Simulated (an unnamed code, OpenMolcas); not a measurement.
# How long does CCSD(T) take for CH4BFO?

CH4BFO has 8 atoms, and is taken here with a charge of +1 and with spin multiplicity 2. A run at the CCSD(T)/def2-TZVPP level (180 basis functions) needed 5.4 min in the unnamed code, on 2 threads of an Intel Xeon Platinum 8488C (Sapphire Rapids).

Neighbour distances include: B–F 1.33 Å, C–O 1.41 Å, B–C 1.56 Å, O–H 0.96 Å. Single points, computed with the unnamed code. Settings: unrestricted. Each one ran with 2 threads of an Intel Xeon Platinum 8488C (Sapphire Rapids).

| Method | Basis | Energy (hartree) | Correlation energy (hartree) | Wall time | Notes |
| --- | --- | --- | --- | --- | --- |
| PBE-D4 | def2-TZVPP (180 functions) | −239.91313 | – | 5.5 s |  |
| r²SCAN-D4 | def2-TZVPP (180 functions) | −240.05618 | – | 8.5 s |  |
| B3LYP-D4 | def2-TZVPP (180 functions) | −240.18303 | – | 8.0 s |  |
| PBE0-D4 | def2-TZVPP (180 functions) | −239.90937 | – | 7.5 s |  |
| ωB97M-V | def2-TZVPP (180 functions) | −240.08116 | – | 22 s |  |
| B2PLYP | def2-TZVPP (180 functions) | −239.99883 | – | 9.0 s | 4 frozen orbitals |
| MP2 | def2-QZVPP (348 functions) | −239.73358 | −0.75607 | 40 s | 4 frozen orbitals |
| CCSD(T) | def2-TZVPP (180 functions) | −239.72784 | −0.76118 | 5.4 min | 4 frozen orbitals |

No ratio to PBE-D4/def2-TZVPP is drawn for the higher levels, because of different settings or searches for a lower state.

Another geometry was used too. Neighbour distances include: C–O 1.41 Å, B–F 1.32 Å, B–C 1.56 Å, O–H 0.96 Å. Single points, computed with OpenMolcas 26.06. Settings: def2-SVPD (118 functions); unrestricted. Each one ran with 1 thread of an Intel Xeon Platinum 8259CL (Cascade Lake).

| Method | Energy (hartree) |
| --- | --- |
| PBE | −239.63949 |
| r²SCAN | −239.77659 |
| HF | −238.68485 |
| PBE0 | −239.63430 |

The CCSD(T)/def2-TZVPP run was launched with `dft run in.yaml --threads 2 --pin off --events-out ev --progress --plain --max-ram 4352MiB`.

Times are wall-clock times, each measured once on a shared host, where other jobs can slow it. The times of the unnamed code are those of a development build of December 2026. Unless noted, its times include a search for a lower state from other starts. The results hold for the settings shown, and need not be converged.
